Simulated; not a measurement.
# Cd11H28S11: results and run times by method

Cd11H28S11 has 50 atoms, and is taken here with a charge of +1 and with spin multiplicity 2. A run at the PBE0-D4/def2-SVP level (679 basis functions) needed 46 s, on one NVIDIA H100 GPU and 4 threads of an AMD EPYC 7R13 (Zen 3).

Neighbour distances include: Cd–Cd 3.03 to 3.55 Å, Cd–S 2.47 to 3.05 Å, Cd–H 1.68 to 2.07 Å, S–H 1.36 to 1.37 Å. No bond of normal length joins its 5 pieces, which come within 0.78 Å. Single points, run with an electronic-structure code. Settings: def2-SVP (679 functions); unrestricted; no search from other starts; density fitting; core potential. Each run used one NVIDIA H100 GPU and 4 threads of an AMD EPYC 7R13 (Zen 3).
- PBE-D4 (started from an earlier run): 21 s; energy −6238.77199 hartree
- PBE0-D4: 46 s; energy −6239.06721 hartree

No cost ratio is given, since the runs differ in settings.

The PBE0-D4 run was launched with `dft run in.yaml --threads 4 --pin off --events-out ev --progress --plain --max-ram 66560MiB --backend cuda --devices 0, --max-vram 37GiB`.

Each time is the wall time of a single run on a shared host, where other jobs can slow it. Other jobs may have used the GPU too. The program was a development build of December 2026, and later builds may differ in speed. The results hold for the settings shown, and need not be converged.
